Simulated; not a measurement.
# CClLiSi at 2 levels of theory: results, times and hardware

CClLiSi has 4 atoms, and is taken here as neutral and with spin multiplicity 1. A run at the r²SCAN-D4/def2-SVP level (59 basis functions) took 3.9 s, on 1 thread of an Intel Xeon at 2.5 GHz (Skylake/Cascade Lake).

Neighbour distances: C–Cl 1.90 Å, Si–C 1.76 Å, Li–Cl 2.32 Å, Li–Si 2.42 Å. Single points, run with an electronic-structure code. Each run used 1 thread of an Intel Xeon at 2.5 GHz (Skylake/Cascade Lake).
- r²SCAN-D4 (def2-SVP, 59 functions; no search from other starts): 3.9 s; energy −794.80817 hartree
- HF (STO-3G, 28 functions): 2.8 s; energy −784.72741 hartree

No ratio is drawn from the two times, since the runs differ in settings. A busy host probably lengthened the runs of r²SCAN-D4/def2-SVP and HF/STO-3G.

The r²SCAN-D4/def2-SVP run was launched with `dft run input.yaml --threads 1 --pin off --max-ram 2610MiB --events-out events.jsonl --progress --plain --runs-dir runs`.

Times are wall-clock times, each measured once on a host shared with other jobs, which makes it rough. The program was a development build of December 2026, and later builds may differ in speed. Unless noted, its times include a search for a lower state from other starts. Results belong to these settings; their convergence is not shown here.
